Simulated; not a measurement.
# Timings for TaAlH3O3Cl5: PBE, CCSD(T) and more

TaAlH3O3Cl5 has 13 atoms, and is taken here as neutral and with spin multiplicity 1. A run at the CCSD(T)/def2-TZVPP level finished in 29 s, on one NVIDIA H100 GPU and 4 threads of an AMD EPYC 7R13 (Zen 3).

Neighbour distances include: Ta–Cl 2.28 to 2.68 Å, Ta–Al 3.21 Å, Ta–O 1.91 Å, Al–Cl 2.32 Å. The geometry comes from a search for a transition state. Single points, run with an electronic-structure code. Settings: def2-TZVPP; core potential. Each one ran with one NVIDIA H100 GPU and 4 threads of an AMD EPYC 7R13 (Zen 3).

| Method | Energy (hartree) | Dipole (D) | Wall time | Notes |
| --- | --- | --- | --- | --- |
| LDA | −2818.46940 | 1.24 | 2.2 s | also forces |
| PBE-D4 | −2827.37553 | 1.22 | 2.4 s | also forces |
| B97M-V | −2827.92012 | 1.23 | 3.3 s | also forces |
| r²SCAN-D4 | −2828.40119 | 1.27 | 2.6 s | also forces |
| B3LYP-D4 | −2828.76602 | 1.30 | 2.5 s | also forces |
| PBE0-D4 | −2827.52170 | 1.28 | 2.4 s | also forces |
| ωB97M-V | −2828.35854 | 1.27 | 3.6 s | also forces |
| PBE-QIDH | −2826.88210 | – | 2.7 s |  |
| MP2 | −2824.97349 | – | 1.7 s |  |
| CCSD(T) | −2825.11359 | – | 29 s |  |

No ratio to PBE-D4 is drawn for the higher levels, because of different settings or a GPU on a shared host.

Times are wall-clock times, each measured once on a host shared with other jobs, which makes it rough. Other jobs may have used the GPU too. The program was a development build of December 2026, and later builds may differ in speed. Unless noted, its times include a search for a lower state from other starts. The results hold for the settings shown, and need not be converged.
